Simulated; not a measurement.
C5H7FSi at 2 levels of theory: results, times and hardware

C5H7FSi (SMILES CC1=CC=C(F)[SiH2]1) has 14 atoms, and is taken here as neutral and with spin multiplicity 1. A run at the r²SCAN-D4/def2-SVP level (137 basis functions) finished in 3.0 s, on 2 threads of an Intel Xeon Platinum 8259CL (Cascade Lake).

Neighbour distances include: Si–C 1.90 Å, C–F 1.35 Å, C–C 1.34 to 1.49 Å, Si–H 1.46 Å. Single points, computed with an electronic-structure code. Hardware for each run: 2 threads of an Intel Xeon Platinum 8259CL (Cascade Lake).

Method     Basis                     Energy (hartree)  HOMO–LUMO gap (eV)  Wall time  Notes
r²SCAN-D4  def2-SVP (137 functions)  −583.53275        3.25                3.0 s      no search from other starts
HF         STO-3G (46 functions)     −574.70381        –                   0.44 s

No cost ratio is given, since the runs differ in settings.

The r²SCAN-D4/def2-SVP run was launched with:
    dft run input.yaml --threads 2 --pin off --max-ram 5220MiB --events-out events.jsonl --progress --plain --runs-dir runs

Each time is the wall time of a single run on a host shared with other jobs, which makes it rough. The times of the program are those of a development build of December 2026. Unless noted, its times include a search for a lower state from other starts. Results belong to these settings; their convergence is not shown here.
